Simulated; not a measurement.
# What LDA and CCSD(T) cost for Si2H2OClF

Si2H2OClF has 7 atoms, and is taken here as neutral and with spin multiplicity 1. A run at the CCSD(T)/def2-TZVPP level (216 basis functions) took 1.7 min, on 2 threads of an Arm Neoverse V2. Every run below took under five minutes.

Neighbour distances: Si–Cl 2.05 Å, Si–F 1.61 Å, Si–O 1.64 Å, Si–H 1.48 Å. Single points, run with an electronic-structure code. Hardware for each run: 2 threads of an Arm Neoverse V2.

| Method | Basis | Energy (hartree) | Correlation energy (hartree) | HOMO–LUMO gap (eV) | Dipole (D) | Wall time | Notes |
| --- | --- | --- | --- | --- | --- | --- | --- |
| LDA | def2-TZVPP (216 functions) | −1210.77580 | – | 3.94 | – | 1.4 s |  |
| revPBE-D4 | def2-TZVPP (216 functions) | −1215.49380 | – | 4.01 | – | 2.3 s |  |
| B97M-V | def2-TZVPP (216 functions) | −1215.42412 | – | 4.45 | – | 11 s |  |
| r²SCAN-D4 | def2-TZVPP (216 functions) | −1215.58960 | – | 4.32 | 1.34 | 6.0 s | also forces |
| BHLYP-D4 | def2-TZVPP (216 functions) | −1215.69634 | – | 7.98 | – | 4.0 s |  |
| HSE06-D4 | def2-TZVPP (216 functions) | −1215.15329 | – | 5.21 | – | 3.9 s |  |
| PBE0-D4 | def2-TZVPP (216 functions) | −1215.18150 | – | 6.00 | – | 3.3 s |  |
| PBE-QIDH | def2-TZVPP (216 functions) | −1214.90322 | – | – | – | 6.5 s | 17 frozen orbitals |
| MP2 | def2-QZVPP (384 functions) | −1214.14641 | −0.96439 | – | – | 23 s | 17 frozen orbitals |
| RPA@PBE | def2-TZVPP (216 functions) | −1214.49247 | −1.42068 | – | – | 5.5 s | 17 frozen orbitals |
| CCSD(T) | def2-TZVPP (216 functions) | −1214.09731 | −0.95549 | – | – | 1.7 min | 17 frozen orbitals |

On like hardware and at like settings, PBE-QIDH/def2-TZVPP took about 4.5 times as long as LDA/def2-TZVPP, RPA@PBE/def2-TZVPP about 3.8 times and CCSD(T)/def2-TZVPP about 70 times. No ratio to LDA/def2-TZVPP is drawn for r²SCAN-D4/def2-TZVPP or MP2/def2-QZVPP, since the runs differ in settings.

The CCSD(T)/def2-TZVPP run was launched with `dft run in.yaml --threads 2 --pin off --events-out ev --progress --plain --max-ram 4352MiB`.

Times are wall-clock times, each measured once on a shared host, where other jobs can slow it. The times of the program are those of a development build of December 2026. Unless noted, its times include a search for a lower state from other starts. Results belong to these settings; their convergence is not shown here.
